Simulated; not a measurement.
AlSnSiNH2: results and run times by method

AlSnSiNH2 (SMILES [AlH2-]1[N+]2=[Si]=[Sn]12) has 6 atoms, and is taken here as neutral and with spin multiplicity 1. A run at the CCSD(T)/def2-SVP level (86 basis functions) took 23 s, on 1 thread of an AMD EPYC (Zen 3). Every run below took under a minute.

Neighbour distances include: Sn–Si 2.68 Å, Al–Sn 2.89 Å, Sn–N 2.24 Å, Si–N 1.67 Å. Single points, run with an electronic-structure code. Settings: core potential. Each run used 1 thread of an AMD EPYC (Zen 3).

Method   Basis                       Energy (hartree)  Correlation energy (hartree)  HOMO–LUMO gap (eV)  Dipole (D)  Wall time  Notes
PBE0     def2-TZVPD (197 functions)  −801.94096        –                             2.72                2.20        29 s       also forces
MP2      def2-TZVPP (193 functions)  −800.56656        −0.70218                      –                   –           33 s       15 frozen orbitals
CCSD(T)  def2-SVP (86 functions)     −800.06536        −0.46195                      –                   –           23 s       15 frozen orbitals

No ratio to PBE0/def2-TZVPD is drawn for MP2/def2-TZVPP or CCSD(T)/def2-SVP, since the runs differ in settings.

The CCSD(T)/def2-SVP run was launched with:
    dft run input.yaml --threads 1 --pin off --max-ram 2610MiB --events-out events.jsonl --progress --plain --runs-dir runs

Each time is the wall time of a single run on a shared host, where other jobs can slow it. The times of the program are those of a development build of December 2026. Unless noted, its times include a search for a lower state from other starts. Results belong to these settings; their convergence is not shown here.
